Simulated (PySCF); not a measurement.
# C9H15NSi at 2 levels of theory: results, times and hardware

C9H15NSi (SMILES Cc1cnccc1[Si](C)(C)C) has 26 atoms, and is taken here as neutral and with spin multiplicity 1. A run at the B3LYP/def2-SVP level (233 basis functions) took 23 s in PySCF, on 1 thread of an Arm Neoverse V2. Every run below took under a minute.

Neighbour distances: Si–C 1.91 Å, C–N 1.32 Å, C–C 1.38 to 1.50 Å, C–H 1.08 to 1.09 Å. Single point, computed with PySCF 2.14.0 (with in-house routines). Settings: def2-SVP (233 functions); density fitting. B3LYP took 23 s on 1 thread of an Arm Neoverse V2. Result: energy −695.90202 hartree, HOMO–LUMO gap 5.77 eV, dipole 2.72 D.

The geometry is the same as above. NMR calculation, run with PySCF 2.14.0 (with in-house routines). Settings: 6-31G* (188 functions); density fitting. KT2 took 55 s on 1 thread of an Arm Neoverse V2. Result: mean C shielding 122.7 ppm, mean H shielding 30.16 ppm, HOMO–LUMO gap 4.07 eV.

Times are wall-clock times, each measured once on a shared host, where other jobs can slow it. The results hold for the settings shown, and need not be converged.
